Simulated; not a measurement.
# C2Cl2O2Pt at 3 levels of theory: results, times and hardware

C2Cl2O2Pt (SMILES [O+]#[C][Pt-2]([Cl])([Cl])[C]#[O+]) has 7 atoms, and is taken here as neutral and with spin multiplicity 1. A geometry optimisation at the PBE0-D4/def2-TZVPP level (264 basis functions) took 30 s, on 4 threads of an Intel Xeon Platinum 8488C (Sapphire Rapids). Every run below took under a minute.

Neighbour distances at the start: Pt–Cl 2.36 Å, Pt–C 1.93 Å, C–O 1.14 Å. Geometry optimisations, run with an electronic-structure code. Settings: core potential.

| Method | Basis | Energy (hartree) | Wall time | Hardware |
| --- | --- | --- | --- | --- |
| PBE-D4 | def2-SVP (124 functions) | −1265.49959 | 10 s | 4 threads, Arm Neoverse V1 |
| HF | def2-SVP (124 functions) | −1262.52124 | 9.4 s | 4 threads, Arm Neoverse V1 |
| PBE0-D4 | def2-TZVPP (264 functions) | −1266.10393 | 30 s | 4 threads, Intel Xeon Platinum 8488C (Sapphire Rapids) |

No ratio to PBE-D4/def2-SVP is drawn for PBE0-D4/def2-TZVPP, since the runs differ in hardware and settings.

The PBE0-D4/def2-TZVPP run was launched with `dft run input.yaml --threads 4 --pin off --max-ram 10240MiB --backend cpu --events-out ev --progress --plain --runs-dir out`.

Each time is the wall time of a single run on a host shared with other jobs, which makes it rough. The program was a development build of December 2026, and later builds may differ in speed. Unless noted, its times include a search for a lower state from other starts. Results belong to these settings; their convergence is not shown here.
